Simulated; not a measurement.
# How long does HSE06 take for Al2O3?

The system is a crystal of composition Al2O3. A run at the HSE06 level (5 atoms, 8×8×8 k mesh) took 20 min, on 1 thread of an Arm Neoverse V2.

Cell: 5 atoms, space group Immm, edges of 4.983 Å, angles of 147.4°, 136° and 55.9°, 9.21 Å³ per atom. Single points, run with an electronic-structure code. Settings: no spin polarisation. Each one ran with 1 thread of an Arm Neoverse V2.

| Method | Basis | k mesh | Gap (eV) | Pressure (GPa) | Largest force (eV/Å) | Wall time | Notes |
| --- | --- | --- | --- | --- | --- | --- | --- |
| PBE | PAW, 420 eV | 8×8×8 | 5.20 | 0.0 | 0.001 | 2.9 s | also forces and stress |
| r²SCAN | PAW, 500 eV | 10×10×10 | 6.07 | – | – | 15 s | started from an earlier run; also analysis of states |
| HSE06 | PAW, 420 eV | 8×8×8 | 7.03 | −7.9 | 0.263 | 20 min | also forces, stress, bands on a path, DOS, populations and fields on a grid |

No ratio to PBE is drawn for r²SCAN or HSE06, since the runs differ in settings. The gap is 1.83 eV wider with HSE06 than with PBE.

The HSE06 run was launched with `dft run input.yaml --threads 1 --pin off --max-ram 3072MiB --backend cpu --events-out ev --progress --plain --runs-dir out`.

Each time is the wall time of a single run on a shared host, where other jobs can slow it. The times of the program are those of a development build of December 2026. Gaps are read on the k mesh, which can miss the band edges. Results belong to these settings; their convergence is not shown here.
